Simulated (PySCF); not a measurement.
How long does PBE0 take for C7H11N?

C7H11N (SMILES CC(C)(C)C=CC#N) has 19 atoms, and is taken here as neutral and with spin multiplicity 1. A TDDFT calculation at the PBE0/def2-SVPD level (248 basis functions) needed 48 s in PySCF, on 1 thread of an Arm Neoverse V2. Every run below took under a minute.

Neighbour distances: C–N 1.15 Å, C–C 1.33 to 1.54 Å, C–H 1.08 to 1.09 Å. TDDFT calculations with polarisability, run with PySCF 2.14.0 (with in-house routines). Settings: density fitting. Each one ran with 1 thread of an Arm Neoverse V2.

Method  Basis                      Lowest singlet excitation (eV)  HOMO–LUMO gap (eV)  Wall time  Notes
PBE0    def2-SVPD (248 functions)  5.96                            6.45                48 s       6 singlets and 2 triplets; also fields on a grid
ωB97X   6-31++G** (210 functions)  6.17                            10.82               32 s       3 singlets

No cost ratio is given, since the runs differ in settings.

Times are wall-clock times, each measured once on a shared host, where other jobs can slow it. The results hold for the settings shown, and need not be converged.
